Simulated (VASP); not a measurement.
# What PBE and r²SCAN cost for Ca8TeF15

The system is a supercell of composition Ca8TeF15. A run at the r²SCAN level (24 atoms, 3×3×3 k mesh) finished in 4.4 min in VASP, on one NVIDIA H100 GPU and 4 MPI ranks on an AMD EPYC 7R13 (Zen 3).

Cell: 24 atoms, edges of 7.724 Å, angles of 60°, 13.58 Å³ per atom. Single points with forces, stress and populations, computed with VASP 6.6.1. Settings: a 3×3×3 k mesh; spin-polarised.

| Method | Basis | Gap (eV) | Pressure (GPa) | Largest force (eV/Å) | Net moment (μB) | Wall time | Hardware | Notes |
| --- | --- | --- | --- | --- | --- | --- | --- | --- |
| PBE | PAW (Ca_sv, F, Te), 520 eV | none | 14.1 | 0.076 | 1.00 | 14 min | 1 MPI rank, Intel Xeon Platinum 8259CL (Cascade Lake) |  |
| r²SCAN | PAW (Ca_sv, F, Te), 580 eV | none | 11.6 | 0.041 | 1.00 | 4.4 min | 1 × NVIDIA H100 + 4 MPI ranks, AMD EPYC 7R13 (Zen 3) | also field gradients |

No ratio is drawn from the two times, since the runs differ in hardware and settings. The time of r²SCAN includes a first step with PBE, which took 1.8 min. A busy host probably lengthened the run of r²SCAN.

Each step of the r²SCAN run was launched with `mpirun -np 4 vasp_std > vasp.out`.

Times are wall-clock times, each measured once on a shared host, where other jobs can slow it. Other jobs may have used the GPU too. Results belong to these settings; their convergence is not shown here.
